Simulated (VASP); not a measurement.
# How long does r²SCAN take for CoSn3?

The system is a crystal of composition CoSn3. A relaxation of cell and atoms at the r²SCAN level (4 atoms, 6×6×6 k mesh) took 27 min in VASP, with 1 MPI rank on an AMD EPYC (Zen 5).

Starting cell: 4 atoms, space group Fm-3m, edges of 4.777 Å, angles of 60°, 19.27 Å³ per atom. Relaxations of cell and atoms, computed with VASP 6.6.1. Further output: populations. Settings: spin-polarised.
- PBE (plane waves to 600 eV with PAW (Co, Sn_d); 6×6×6 mesh): 12 min with 1 MPI rank on an AMD EPYC 7R43 (Zen 3); relaxed volume 22.02 Å³/atom, no gap
- PBEsol (plane waves to 600 eV with PAW (Co, Sn_d); 12×12×12 mesh): 17 min with 1 MPI rank on an AMD EPYC (Zen 5); relaxed volume 20.85 Å³/atom, no gap
- r²SCAN (plane waves to 660 eV with PAW (Co, Sn_d); 6×6×6 mesh): 27 min with 1 MPI rank on an AMD EPYC (Zen 5); relaxed volume 21.34 Å³/atom, no gap

No ratio to PBE is drawn for r²SCAN, since the runs differ in hardware and settings. The time of r²SCAN includes a first relaxation with PBE, which took 3.8 min.

Each step of the r²SCAN run was launched with `mpirun -np 1 vasp_std > vasp.out`.

Times are wall-clock times, each measured once on a host shared with other jobs, which makes it rough. The results hold for the settings shown, and need not be converged.
